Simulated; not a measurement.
# Timings for SiH3OCl2F: PBE and PBE0

SiH3OCl2F has 8 atoms, and is taken here as neutral and with spin multiplicity 1. A geometry optimisation at the PBE0-D4/def2-SVP level (97 basis functions) needed 24 s, on 2 threads of an AMD EPYC 9R45 (Zen 5).

Neighbour distances at the start include: Si–Cl 2.02 to 2.05 Å, Si–F 1.61 Å, Si–O 1.65 Å, O–H 0.96 Å. No bond of normal length joins SiHOCl2F and H2, which come within 2.10 Å. Geometry optimisation, computed with an electronic-structure code. Settings: def2-SVP (97 functions). PBE0-D4 took 24 s on 2 threads of an AMD EPYC 9R45 (Zen 5). Result: energy −1385.83264 hartree, dipole 1.71 D.

Neighbour distances at the start include: Si–Cl 2.04 to 2.06 Å, Si–F 1.62 Å, Si–O 1.66 Å, O–H 0.98 Å. No bond of normal length joins SiHOCl2F and H2, which come within 2.09 Å. Geometry optimisation, run with an electronic-structure code. Settings: def2-SVP (97 functions). PBE took 95 s on 2 threads of an Arm Neoverse N1. Result: energy −1385.71783 hartree, dipole 1.63 D.

The PBE0-D4 run was launched with `dft run input.yaml --threads 2 --pin off --max-ram 3072MiB --backend cpu --events-out ev --progress --plain --runs-dir out`.

Times are wall-clock times, each measured once on a host shared with other jobs, which makes it rough. The times of the program are those of a development build of December 2026. Unless noted, its times include a search for a lower state from other starts. The results hold for the settings shown, and need not be converged.
